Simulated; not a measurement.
# What PBE and r²SCAN cost for NaSn2P2

The system is a crystal of composition NaSn2P2. A relaxation of cell and atoms at the r²SCAN level (5 atoms, 12×12×12 k mesh) finished in 5.6 min, on 2 threads of an Arm Neoverse V2. Every run below took under ten minutes.

Starting cell: 5 atoms, space group R-3m, edges of 9.481 Å, angles of 24°, 24.69 Å³ per atom. Relaxations of cell and atoms, run with an electronic-structure code. Settings: a 12×12×12 k mesh; no spin polarisation. Hardware for each run: 2 threads of an Arm Neoverse V2.

| Method | Basis | Relaxed volume (Å³/atom) | Gap (eV) | Wall time |
| --- | --- | --- | --- | --- |
| LDA | PAW, 420 eV | 22.83 | none | 2.6 min |
| PBE-D3(BJ) | PAW, 420 eV | 23.36 | none | 2.8 min |
| r²SCAN | PAW, 500 eV | 24.09 | none | 5.6 min |

No ratio to PBE-D3(BJ) is drawn for r²SCAN, since the runs differ in settings.

The r²SCAN run was launched with `dft run input.yaml --threads 2 --pin off --max-ram 5120MiB --backend cpu --events-out ev --progress --plain --runs-dir out`.

Times are wall-clock times, each measured once on a host shared with other jobs, which makes it rough. The program was a development build of December 2026, and later builds may differ in speed. The results hold for the settings shown, and need not be converged.
